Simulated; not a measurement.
# Timings for CH5BeNS: r²SCAN, CCSD(T) and more

CH5BeNS (SMILES [SH][Be-]1[CH2][NH2+]1) has 9 atoms, and is taken here as neutral and with spin multiplicity 1. A run at the CCSD(T)/def2-TZVP level (148 basis functions) needed 23 s, on 2 threads of an AMD EPYC 7R43 (Zen 3).

Neighbour distances include: Be–S 1.94 Å, C–N 1.50 Å, Be–N 1.71 Å, Be–C 1.69 Å. Single points, computed with an electronic-structure code. Hardware for each run: 2 threads of an AMD EPYC 7R43 (Zen 3).

| Method | Basis | Energy (hartree) | Wall time | Notes |
| --- | --- | --- | --- | --- |
| r²SCAN-D4 | def2-SVP (80 functions) | −508.53558 | 1.3 s | no search from other starts |
| HF | STO-3G (29 functions) | −501.73063 | 0.16 s |  |

No ratio is drawn from the two times, since the runs differ in settings.

Another geometry was used too. Neighbour distances include: Be–S 1.92 Å, C–N 1.52 Å, Be–N 1.72 Å, Be–C 1.68 Å. Single point, computed with an electronic-structure code. Settings: def2-TZVP (148 functions). CCSD(T) (7 frozen orbitals) took 23 s on 2 threads of an AMD EPYC 7R43 (Zen 3). Result: energy −508.17887 hartree, correlation energy −0.69377 hartree.

The CCSD(T)/def2-TZVP run was launched with `dft run input.yaml --threads 2 --pin off --max-ram 4350MiB --events-out events.jsonl --progress --plain --runs-dir runs`.

Each time is the wall time of a single run on a host shared with other jobs, which makes it rough. The program was a development build of December 2026, and later builds may differ in speed. Unless noted, its times include a search for a lower state from other starts. Results belong to these settings; their convergence is not shown here.
